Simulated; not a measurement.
# What r²SCAN and CCSD(T) cost for C8H4N2

C8H4N2 (SMILES C#Cc1ncccc1C#N) has 14 atoms, and is taken here as neutral and with spin multiplicity 1. A run at the CCSD(T)/def2-SVP level (160 basis functions) finished in 2.9 min, on 2 threads of an Intel Xeon at 2.5 GHz (Skylake/Cascade Lake).

Neighbour distances: C–N 1.16 to 1.34 Å, C–C 1.21 to 1.44 Å, C–H 1.07 to 1.10 Å. Single points, computed with an electronic-structure code. Each one ran with 2 threads of an Intel Xeon at 2.5 GHz (Skylake/Cascade Lake).

| Method | Basis | Energy (hartree) | Correlation energy (hartree) | Wall time | Notes |
| --- | --- | --- | --- | --- | --- |
| MP2 | def2-TZVPP (366 functions) | −415.83584 | −1.59793 | 54 s | 10 frozen orbitals |
| CCSD(T) | def2-SVP (160 functions) | −415.19265 | −1.41792 | 2.9 min | 10 frozen orbitals |

No ratio is drawn from the two times, since the runs differ in settings.

Another geometry was used too. Neighbour distances: C–N 1.15 to 1.33 Å, C–C 1.20 to 1.42 Å, C–H 1.05 to 1.08 Å. Single point, run with an electronic-structure code. Settings: def2-SVP (160 functions); no search from other starts. r²SCAN-D4 took 6.6 s on 2 threads of an Intel Xeon at 2.5 GHz (Skylake/Cascade Lake). Result: energy −416.11697 hartree, HOMO–LUMO gap 3.99 eV.

The CCSD(T)/def2-SVP run was launched with `dft run input.yaml --threads 2 --pin off --max-ram 5220MiB --events-out events.jsonl --progress --plain --runs-dir runs`.

Times are wall-clock times, each measured once on a host shared with other jobs, which makes it rough. The times of the program are those of a development build of December 2026. Unless noted, its times include a search for a lower state from other starts. Results belong to these settings; their convergence is not shown here.
